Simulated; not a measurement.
# C5H7NSi2: results and run times by method

C5H7NSi2 (SMILES N#C[SiH]1C=C[SiH2]C=C1) has 15 atoms, and is taken here as neutral and with spin multiplicity 1. A run at the CCSD(T)/def2-SVP level (155 basis functions) finished in 35 s, on 4 threads of an Arm Neoverse V1.

Neighbour distances include: Si–C 1.87 to 1.88 Å, C–N 1.17 Å, C–C 1.35 Å, Si–H 1.49 to 1.50 Å. Single points, run with an electronic-structure code. Hardware for each run: 4 threads of an Arm Neoverse V1.
- MP2 (def2-TZVPP, 368 functions; 16 frozen orbitals): 14 s; energy −827.02171 hartree, correlation energy −1.19390 hartree
- CCSD(T) (def2-SVP, 155 functions; 16 frozen orbitals): 35 s; energy −826.42889 hartree, correlation energy −1.08783 hartree

No cost ratio is given, since the runs differ in settings.

Another geometry was used too. Neighbour distances include: Si–C 1.88 Å, C–N 1.15 Å, C–C 1.33 Å, Si–H 1.47 Å. Single point, computed with an electronic-structure code. Settings: def2-SVP (155 functions); no search from other starts. r²SCAN-D4 took 2.1 s on 4 threads of an Arm Neoverse V1. Result: energy −827.87298 hartree.

The CCSD(T)/def2-SVP run was launched with `dft run input.yaml --threads 4 --pin off --max-ram 7830MiB --events-out events.jsonl --progress --plain --runs-dir runs`.

Each time is the wall time of a single run on a shared host, where other jobs can slow it. The times of the program are those of a development build of December 2026. Unless noted, its times include a search for a lower state from other starts. The results hold for the settings shown, and need not be converged.
